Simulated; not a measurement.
# The cost of calculations on CH10N2Si2

CH10N2Si2 (SMILES C[SiH](N)N[SiH3]) has 15 atoms, and is taken here as neutral and with spin multiplicity 1. A run at the CCSD(T)/def2-SVP level (128 basis functions) needed 13 s, on 2 threads of an Intel Xeon Platinum 8488C (Sapphire Rapids).

Neighbour distances include: Si–N 1.73 to 1.74 Å, Si–C 1.87 Å, Si–H 1.49 to 1.50 Å, N–H 1.01 to 1.02 Å. Single points, computed with an electronic-structure code. Hardware for each run: 2 threads of an Intel Xeon Platinum 8488C (Sapphire Rapids).

| Method | Basis | Energy (hartree) | Correlation energy (hartree) | Wall time | Notes |
| --- | --- | --- | --- | --- | --- |
| MP2 | def2-TZVPP (317 functions) | −731.50469 | −0.85930 | 8.4 s | 13 frozen orbitals |
| CCSD(T) | def2-SVP (128 functions) | −731.02595 | −0.77420 | 13 s | 13 frozen orbitals |

No cost ratio is given, since the runs differ in settings.

Another geometry was used too. Neighbour distances include: Si–N 1.72 to 1.74 Å, Si–C 1.90 Å, Si–H 1.46 to 1.47 Å, N–H 1.00 to 1.01 Å. Single point, computed with an electronic-structure code. Settings: def2-SVP (128 functions); no search from other starts. r²SCAN-D4 took 1.7 s on 2 threads of an Intel Xeon Platinum 8488C (Sapphire Rapids). Result: energy −732.25173 hartree, HOMO–LUMO gap 6.28 eV.

The CCSD(T)/def2-SVP run was launched with `dft run input.yaml --threads 2 --pin off --max-ram 5220MiB --events-out events.jsonl --progress --plain --runs-dir runs`.

Times are wall-clock times, each measured once on a shared host, where other jobs can slow it. The program was a development build of December 2026, and later builds may differ in speed. Unless noted, its times include a search for a lower state from other starts. Results belong to these settings; their convergence is not shown here.
